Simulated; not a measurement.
# Timings for C2H7ClSn: PBE, PBE0 and more

C2H7ClSn has 11 atoms, and is taken here with a charge of +1 and with spin multiplicity 2. A run at the PBE0-D4/def2-TZVP level (191 basis functions) needed 18 s, on 4 threads of an Intel Xeon at 2.5 GHz, building on an earlier run. Every run below took under a minute.

Neighbour distances: Sn–Cl 2.39 Å, Sn–C 2.16 Å, Sn–H 1.73 Å, C–H 1.11 Å. Single points, computed with an electronic-structure code. Settings: def2-TZVP (191 functions); unrestricted; no search from other starts; core potential; started from an earlier run. Hardware for each run: 4 threads of an Intel Xeon at 2.5 GHz.

| Method | Energy (hartree) | Wall time |
| --- | --- | --- |
| PBE-D4 | −754.35623 | 8.5 s |
| r²SCAN-D4 | −754.65612 | 15 s |
| PBE0-D4 | −754.40719 | 18 s |

No ratio to PBE-D4 is drawn for r²SCAN-D4 or PBE0-D4, because of a start from an earlier run.

The PBE0-D4 run was launched with `dft run in.yaml --threads 4 --pin off --events-out ev --progress --plain --max-ram 3916MiB`.

Each time is the wall time of a single run on a shared host, where other jobs can slow it. The times of the program are those of a development build of December 2026. The results hold for the settings shown, and need not be converged.
